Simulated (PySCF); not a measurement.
# How long does PBE0 take for C5H9NSi2?

C5H9NSi2 (SMILES [SiH3][SiH2]c1ccncc1) has 17 atoms, and is taken here as neutral and with spin multiplicity 1. An NMR calculation at the PBE0/pcSseg-1 level (195 basis functions) needed 44 s in PySCF, on 1 thread of an Intel Xeon at 2.7 GHz. Every run below took under a minute.

Neighbour distances include: Si–Si 2.31 Å, Si–C 1.90 Å, C–N 1.32 Å, C–C 1.38 to 1.39 Å. NMR calculation, computed with PySCF 2.14.0 (with in-house routines). Settings: pcSseg-1 (195 functions); density fitting. PBE0 took 44 s on 1 thread of an Intel Xeon at 2.7 GHz. Result: mean C shielding 41.5 ppm, mean H shielding 25.79 ppm, HOMO–LUMO gap 6.20 eV.

Another geometry was used too. Neighbour distances include: Si–Si 2.35 Å, Si–C 1.89 Å, C–N 1.33 Å, C–C 1.39 to 1.40 Å. TDDFT calculation with polarisability, run with PySCF 2.14.0 (with in-house routines). Settings: def2-SVPD (240 functions); density fitting; continuum solvent, cyclohexane. CAM-B3LYP (6 singlets) took 47 s on 1 thread of an Intel Xeon Platinum 8375C (Ice Lake). Result: lowest singlet excitation 4.84 eV, HOMO–LUMO gap 8.65 eV.

Times are wall-clock times, each measured once on a shared host, where other jobs can slow it. Results belong to these settings; their convergence is not shown here.
